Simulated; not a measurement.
# Timings for CH2MgNSi: r²SCAN, CCSD(T) and more

CH2MgNSi has 6 atoms, and is taken here as neutral and with spin multiplicity 2. A run at the CCSD(T)/def2-SVP level (74 basis functions) finished in 9.6 s, on 2 threads of an Intel Xeon at 2.7 GHz. Every run below took under ten seconds.

Neighbour distances include: Mg–Si 2.70 Å, Si–C 1.91 Å, Mg–N 2.40 Å, Mg–C 2.45 Å. Single points, run with an electronic-structure code. Settings: unrestricted. Each one ran with 2 threads of an Intel Xeon at 2.7 GHz.

| Method | Basis | Energy (hartree) | Correlation energy (hartree) | Dipole (D) | Wall time | Notes |
| --- | --- | --- | --- | --- | --- | --- |
| PBE0 | def2-TZVPD (170 functions) | −583.29531 | – | 1.96 | 6.9 s | also forces |
| MP2 | def2-TZVPP (164 functions) | −582.68510 | −0.63902 | – | 9.3 s | 8 frozen orbitals |
| CCSD(T) | def2-SVP (74 functions) | −582.20233 | −0.44300 | – | 9.6 s | 8 frozen orbitals |

No ratio to PBE0/def2-TZVPD is drawn for MP2/def2-TZVPP or CCSD(T)/def2-SVP, since the runs differ in settings.

Another geometry was used too. Neighbour distances include: Mg–Si 2.72 Å, Si–C 1.88 Å, Mg–N 2.35 Å, Mg–C 2.51 Å. Single point, computed with an electronic-structure code. Settings: def2-SVP (74 functions); unrestricted; no search from other starts. r²SCAN-D4 took 1.8 s on 2 threads of an Intel Xeon at 2.7 GHz. Result: energy −583.24717 hartree.

The CCSD(T)/def2-SVP run was launched with `dft run input.yaml --threads 2 --pin off --max-ram 4350MiB --events-out events.jsonl --progress --plain --runs-dir runs`.

Times are wall-clock times, each measured once on a shared host, where other jobs can slow it. The program was a development build of December 2026, and later builds may differ in speed. Unless noted, its times include a search for a lower state from other starts. The results hold for the settings shown, and need not be converged.
